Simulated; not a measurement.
The cost of calculations on C24H20Ge

C24H20Ge (SMILES c1cc[c]([Ge]([c]2ccccc2)([c]2ccccc2)[c]2ccccc2)cc1) has 45 atoms, and is taken here as neutral and with spin multiplicity 1. A run at the RPA@PBE/def2-SVP level (468 basis functions) took 22 s, on one NVIDIA H100 GPU and 2 threads of an AMD EPYC 7R13 (Zen 3), building on an earlier run.

Neighbour distances: Ge–C 1.96 Å, C–C 1.40 to 1.41 Å, C–H 1.10 Å. Single points, run with an electronic-structure code. Settings: no search from other starts. Each one ran with one NVIDIA H100 GPU and 2 threads of an AMD EPYC 7R13 (Zen 3).

Method      Basis                      Energy (hartree)  Correlation energy (hartree)  HOMO–LUMO gap (eV)  Wall time  Notes
LDA         def2-TZVP (912 functions)  −2992.25420       –                             4.42                4.5 s      density fitting; started from an earlier run
PBE-D4      def2-TZVP (912 functions)  −3002.47704       –                             4.48                8.1 s      density fitting; started from an earlier run
B97M-V      def2-TZVP (912 functions)  −3003.61407       –                             4.83                17 s       density fitting; started from an earlier run
r²SCAN-D4   def2-TZVP (912 functions)  −3003.41028       –                             4.80                16 s       density fitting; started from an earlier run; also forces
HF          6-31G (283 functions)      −2995.22218       –                             12.02               8.0 s
B3LYP-D4    6-31G (283 functions)      −3003.23493       –                             6.22                14 s
PBE0-D4     def2-TZVP (912 functions)  −3002.61119       –                             6.30                19 s       density fitting; started from an earlier run; also forces
r²SCANh-D4  def2-TZVP (912 functions)  −3003.35898       –                             5.48                11 s       density fitting; started from an earlier run
MP2         def2-SVP (468 functions)   −2998.27955       −3.35270                      –                   17 s       33 frozen orbitals; started from an earlier run
RPA@PBE     def2-SVP (468 functions)   −2999.93237       −5.18531                      –                   22 s       33 frozen orbitals; started from an earlier run

No ratio to PBE-D4/def2-TZVP is drawn for the higher levels, because of different settings or a start from an earlier run.

The RPA@PBE/def2-SVP run was launched with:
    dft run in.yaml --threads 2 --pin off --events-out ev --progress --plain --max-ram 32768MiB --backend cuda --devices 0, --max-vram 18GiB

Each time is the wall time of a single run on a shared host, where other jobs can slow it. Other jobs may have used the GPU too. The times of the program are those of a development build of December 2026. Results belong to these settings; their convergence is not shown here.
